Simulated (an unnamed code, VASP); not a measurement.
How long does G₀W₀@PBE take for MgCdS2?

The system is a crystal of composition MgCdS2. A run at the G₀W₀@PBE level (4 atoms, 6×6×2 k mesh) took 22 min in VASP, with 1 MPI rank on an Intel Xeon (Emerald Rapids).

Cell: 4 atoms, space group P3m1, edges of 4.093, 4.093 and 6.626 Å, angles of 90°, 90° and 120°, 24.04 Å³ per atom. Single points, computed with VASP 6.6.1. Settings: no spin polarisation.

Method       Basis                             k mesh  Gap (eV)  Pressure (GPa)  Largest force (eV/Å)  Wall time  Hardware                                 Notes
PBE          PAW (Cd, Mg, S), 600 eV           3×3×2   1.96      1.6             0.126                 14 s       1 MPI rank, AMD EPYC (Zen 5)             also forces and stress
r²SCAN       PAW (Cd, Mg, S), 660 eV           3×3×2   2.47      0.3             0.112                 59 s       1 MPI rank, AMD EPYC (Zen 5)             also forces and stress
HSE06        PAW (Cd, Mg, S), 520 eV           6×6×2   3.02      0.2             0.029                 33 min     1 MPI rank, AMD EPYC (Zen 5)             also forces and stress
HSE06        PAW (Cd, Mg, S), 520 eV           6×6×4   3.02      0.2             0.029                 1.7 h      1 MPI rank, AMD EPYC (Zen 5)             also forces and stress
G₀W₀@PBE     PAW (Cd_GW, Mg_GW, S_GW), 500 eV  6×6×2   3.03      –               –                     22 min     1 MPI rank, Intel Xeon (Emerald Rapids)  169 bands; screening to 80 eV; PRECFOCK = Fast
G₀W₀@PBEsol  PAW (Cd_GW, Mg_GW, S_GW), 500 eV  3×3×2   2.95      –               –                     6.4 min    1 MPI rank, AMD EPYC (Zen 5)             264 bands; screening to 100 eV; PRECFOCK = Fast
G₀W₀@r²SCAN  PAW (Cd_GW, Mg_GW, S_GW), 500 eV  3×3×2   3.32      –               –                     8.2 min    1 MPI rank, AMD EPYC (Zen 5)             264 bands; screening to 100 eV; PRECFOCK = Fast

No ratio to PBE is drawn for the higher levels, since the runs differ in hardware or settings. The 3.03 eV of G₀W₀@PBE is a quasiparticle gap; its starting point has 1.98 eV. The times of r²SCAN, HSE06 (6×6×2 mesh) and HSE06 (6×6×4 mesh) include a first step with PBE, which took 15 s, 23 s and 28 s. Of the 8.2 min for G₀W₀@r²SCAN, the GW step itself took 3.5 min.

The cell is the same as above. Single points, computed with the unnamed code. Settings: no spin polarisation.

Method    Basis        k mesh  Gap (eV)  Pressure (GPa)  Largest force (eV/Å)  Notes
PBE       PAW, 420 eV  6×6×4   1.98      1.2             0.022                 also forces and stress
r²SCAN    PAW, 500 eV  6×6×4   2.49      0.0             0.001                 also forces and stress
PBE0      PAW, 420 eV  6×6×4   3.68      0.0             0.021                 also forces, stress and bands on a path
G₀W₀@PBE  PAW, 420 eV  6×6×2   3.06      –               –                     361 empty bands; screening to 140 eV; contour deformation

No ratio to PBE is drawn for r²SCAN, PBE0 or G₀W₀@PBE, since the runs differ in hardware and settings. From PBE to PBE0 the gap goes from 1.98 to 3.68 eV. The 3.06 eV of G₀W₀@PBE is a quasiparticle gap; its starting point has 1.98 eV.

Starting cell: 4 atoms, space group P3m1, edges of 4.123, 4.123 and 6.672 Å, angles of 90°, 90° and 120°, 24.55 Å³ per atom. Relaxation of cell and atoms, run with VASP 6.6.1. Settings: plane waves to 660 eV with PAW (Cd, Mg, S); a 6×6×4 k mesh; no spin polarisation. r²SCAN took 23 min with 1 MPI rank on an AMD EPYC (Zen 5). Result: relaxed volume 24.04 Å³/atom, gap 2.48 eV.

The time of r²SCAN includes a first relaxation with PBE, which took 3.0 min.

Each step of the G₀W₀@PBE (VASP) run was launched with:
    mpirun -np 1 vasp_std > vasp.out

Times are wall-clock times, each measured once on a host shared with other jobs, which makes it rough. The unnamed code was a development build of December 2026. Gaps are read on the k mesh, which can miss the band edges. The results hold for the settings shown, and need not be converged.
